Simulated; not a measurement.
# How long does HSE06 take for ScCuSe2?

The system is a crystal of composition ScCuSe2. A run at the HSE06 level (8 atoms, 4×4×4 k mesh) needed 3.8 min, on one NVIDIA H100 GPU and 2 threads of an AMD EPYC 7R13 (Zen 3). Every run below took under five minutes.

Cell: 8 atoms, space group I4_1/amd, edges of 6.671 Å, angles of 132.6°, 132.6° and 69.3°, 19.72 Å³ per atom. Single points with forces, stress and bands on a path, run with an electronic-structure code. Settings: no spin polarisation.
- PBE (plane waves to 420 eV with PAW; 6×6×6 mesh): 16 s on 2 threads of an AMD EPYC 7R13 (Zen 3); no gap, pressure 1.0 GPa, largest force 0.094 eV/Å
- r²SCAN (plane waves to 500 eV with PAW; 6×6×6 mesh): 20 s on 2 threads of an AMD EPYC 7R13 (Zen 3); no gap, pressure 0.0 GPa, largest force 0.001 eV/Å
- HSE06 (plane waves to 420 eV with PAW; 4×4×4 mesh; also fields on a grid): 3.8 min on one NVIDIA H100 GPU and 2 threads of an AMD EPYC 7R13 (Zen 3); gap 0.67 eV, pressure 0.5 GPa, largest force 0.161 eV/Å

No ratio to PBE is drawn for r²SCAN or HSE06, since the runs differ in hardware or settings.

Starting cell: 8 atoms, space group I4_1/amd, edges of 6.702 Å, angles of 132.7°, 132.7° and 69.1°, 19.92 Å³ per atom. Relaxation of cell and atoms, run with an electronic-structure code. Settings: plane waves to 500 eV with PAW; a 6×6×6 k mesh; no spin polarisation. r²SCAN took 69 s on 2 threads of an AMD EPYC 7R13 (Zen 3). Result: relaxed volume 19.72 Å³/atom, no gap.

The r²SCAN (relaxation) run was launched with `dft run input.yaml --threads 2 --pin off --max-ram 20275MiB --backend cpu --events-out ev --progress --plain --runs-dir out`.

Times are wall-clock times, each measured once on a shared host, where other jobs can slow it. Other jobs may have used the GPU too. The program was a development build of December 2026, and later builds may differ in speed. Gaps are read on the k mesh, which can miss the band edges. The results hold for the settings shown, and need not be converged.
